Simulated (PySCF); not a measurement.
C3H10BO2: results and run times by method

C3H10BO2 (SMILES CCO[BH-](C)O) has 16 atoms, and is taken here with a charge of −1 and with spin multiplicity 1. An NMR calculation at the PBE0/pcSseg-1 level (152 basis functions) needed 20 s in PySCF, on 1 thread of an Arm Neoverse V1. Every run below took under a minute.

Neighbour distances include: C–O 1.37 Å, B–O 1.49 to 1.53 Å, C–C 1.53 Å, B–C 1.65 Å. NMR calculations with field gradients, run with PySCF 2.14.0 (with in-house routines). Settings: pcSseg-1 (152 functions); density fitting.

Method  Mean C shielding (ppm)  Mean H shielding (ppm)  HOMO–LUMO gap (eV)  Wall time  Hardware                   Notes
KT2     152.5                   30.70                   4.88                37 s       1 thread, Arm Neoverse V2  also a triplet excitation
PBE0    153.8                   30.83                   7.06                20 s       1 thread, Arm Neoverse V1  also fields on a grid

No ratio is drawn from the two times, since the runs differ in hardware and settings.

Each time is the wall time of a single run on a shared host, where other jobs can slow it. The results hold for the settings shown, and need not be converged.
